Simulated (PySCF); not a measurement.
# The cost of calculations on C5H9GeN

C5H9GeN (SMILES C=N[CH]1C=C[CH2][GeH2]1) has 16 atoms, and is taken here as neutral and with spin multiplicity 1. An NMR calculation at the PBE0/pcSseg-1 level (188 basis functions) finished in 33 s in PySCF, on 1 thread of an Arm Neoverse V2. Every run below took under a minute.

Neighbour distances include: Ge–C 1.97 to 1.99 Å, C–N 1.26 to 1.44 Å, C–C 1.34 to 1.51 Å, Ge–H 1.54 Å. NMR calculations, computed with PySCF 2.14.0 (with in-house routines). Settings: pcSseg-1 (188 functions); density fitting. Each one ran with 1 thread of an Arm Neoverse V2.

| Method | Mean C shielding (ppm) | Mean H shielding (ppm) | HOMO–LUMO gap (eV) | Wall time | Notes |
| --- | --- | --- | --- | --- | --- |
| B97-2 | 80.2 | 26.61 | 6.32 | 33 s |  |
| PBE0 | 78.7 | 26.46 | 6.63 | 33 s | also field gradients |

No ratio is drawn from the two times, since the runs differ in settings.

Each time is the wall time of a single run on a host shared with other jobs, which makes it rough. The results hold for the settings shown, and need not be converged.
